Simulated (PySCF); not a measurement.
# The cost of calculations on C6H9BN2

C6H9BN2 (SMILES CC#[N+][BH2-]n1cccc1) has 18 atoms, and is taken here as neutral and with spin multiplicity 1. An NMR calculation at the PBE0/pcSseg-1 level (198 basis functions) needed 46 s in PySCF, on 1 thread of an Intel Xeon at 2.5 GHz.

Neighbour distances include: C–N 1.15 to 1.37 Å, C–C 1.38 to 1.45 Å, B–N 1.51 to 1.58 Å, C–H 1.09 to 1.10 Å. NMR calculations, computed with PySCF 2.14.0 (with in-house routines). Settings: pcSseg-1 (198 functions); density fitting. Each one ran with 1 thread of an Intel Xeon at 2.5 GHz.

| Method | Mean C shielding (ppm) | Mean H shielding (ppm) | HOMO–LUMO gap (eV) | Wall time | Notes |
| --- | --- | --- | --- | --- | --- |
| PBE0 | 82.0 | 26.76 | 5.72 | 46 s | continuum solvent, dimethylsulfoxide |
| mPW1PW91 | 81.9 | 26.99 | 4.47 | 46 s |  |

No cost ratio is given, since the runs differ in settings.

Each time is the wall time of a single run on a shared host, where other jobs can slow it. Results belong to these settings; their convergence is not shown here.
